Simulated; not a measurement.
# The cost of calculations on In31SiAs32H

The system is a supercell of composition In31SiAs32H. A run at the HSE06 level (65 atoms, 1×1×1 shifted k mesh) took 50 s, on one NVIDIA GB200 GPU and 8 threads of an Arm Neoverse V2.

Cell: 65 atoms, edges of 12.175 Å, angles of 90°, 27.76 Å³ per atom. Single points with forces, populations and analysis of states, run with an electronic-structure code. Settings: a 1×1×1 shifted k mesh; no spin polarisation; symmetry off. Each one ran with one NVIDIA GB200 GPU and 8 threads of an Arm Neoverse V2.
- r²SCAN (plane waves to 500 eV with PAW): 5.6 s; gap 0.57 eV, largest force 0.210 eV/Å
- HSE06 (plane waves to 420 eV with PAW): 50 s; largest force 0.191 eV/Å

No ratio is drawn from the two times, since the runs differ in settings. At one k point in this cell, the results of HSE06 may be off.

The HSE06 run was launched with `dft run in.yaml --threads 8 --pin off --max-ram 118750MiB --runs-dir r --events-out ev --progress --plain --backend cuda --devices 0, --max-vram 170GiB`.

Each time is the wall time of a single run on a host shared with other jobs, which makes it rough. Other jobs may have used the GPU too. The times of the program are those of a development build of December 2026. Gaps lie between the cell's highest filled and lowest empty level on the k mesh. Results belong to these settings; their convergence is not shown here.
